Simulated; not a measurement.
# Timings for C2H6B: PBE, CCSD(T) and more

C2H6B has 9 atoms, and is taken here with a charge of +1 and with spin multiplicity 1. A run at the CCSD(T)/def2-TZVP level (129 basis functions) needed 11 s, on 1 thread of an Arm Neoverse V2. Every run below took under a minute.

Neighbour distances: C–C 1.56 Å, B–C 1.46 Å, C–H 1.10 to 1.12 Å, B–H 1.19 Å. Single points, computed with an electronic-structure code. Settings: def2-TZVP (129 functions). Hardware for each run: 1 thread of an Arm Neoverse V2.

| Method | Energy (hartree) | Correlation energy (hartree) | Wall time | Notes |
| --- | --- | --- | --- | --- |
| PBE | −104.19620 | – | 1.7 s |  |
| SVWN5 | −103.29474 | – | 0.98 s |  |
| r²SCAN | −104.28628 | – | 3.9 s |  |
| HF | −103.63544 | – | 0.68 s |  |
| B3LYP | −104.37165 | – | 2.3 s |  |
| PBE0-D4 | −104.22226 | – | 2.0 s |  |
| ωB97M-V | −104.29206 | – | 8.1 s |  |
| B2PLYP | −104.24936 | – | 3.6 s | 3 frozen orbitals |
| MP2 | −104.03935 | −0.40391 | 1.1 s | 3 frozen orbitals |
| CCSD(T) | −104.09538 | −0.45994 | 11 s | 3 frozen orbitals |

With matching settings and hardware, ωB97M-V took about 4.8 times as long as PBE, B2PLYP about 2.1 times and MP2 about 0.67 times. A ratio under one can come from fewer iterations or a quieter host. No ratio to PBE is drawn for CCSD(T), since the runs differ in settings. MP2 gives 88 % of the correlation energy of CCSD(T).

The CCSD(T) run was launched with `dft run job.yaml --threads 1 --pin off --max-ram 3480MiB --events-out events.jsonl --progress --plain --runs-dir runs`.

Each time is the wall time of a single run on a host shared with other jobs, which makes it rough. The program was a development build of December 2026, and later builds may differ in speed. Unless noted, its times include a search for a lower state from other starts. Results belong to these settings; their convergence is not shown here.
